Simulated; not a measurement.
# ZnSiNH2Cl at 2 levels of theory: results, times and hardware

ZnSiNH2Cl (SMILES Cl[Si][NH][ZnH]) has 6 atoms, and is taken here as neutral and with spin multiplicity 1. A run at the CCSD(T)/def2-TZVP level (165 basis functions) finished in 88 s, on 2 threads of an Arm Neoverse V2. Every run below took under five minutes.

Neighbour distances include: Zn–N 1.85 Å, Si–Cl 2.13 Å, Si–N 1.71 Å, Zn–H 1.53 Å. Single points, run with an electronic-structure code. Each run used 2 threads of an Arm Neoverse V2.

| Method | Basis | Energy (hartree) | Correlation energy (hartree) | HOMO–LUMO gap (eV) | Dipole (D) | Wall time | Notes |
| --- | --- | --- | --- | --- | --- | --- | --- |
| PBE0 | def2-TZVPD (195 functions) | −2584.56099 | – | 5.41 | 3.08 | 8.4 s | also forces |
| CCSD(T) | def2-TZVP (165 functions) | −2583.10360 | −1.15563 | – | – | 88 s | 16 frozen orbitals |

No cost ratio is given, since the runs differ in settings.

The CCSD(T)/def2-TZVP run was launched with `dft run input.yaml --threads 2 --pin off --max-ram 4350MiB --events-out events.jsonl --progress --plain --runs-dir runs`.

Times are wall-clock times, each measured once on a shared host, where other jobs can slow it. The times of the program are those of a development build of December 2026. Unless noted, its times include a search for a lower state from other starts. The results hold for the settings shown, and need not be converged.
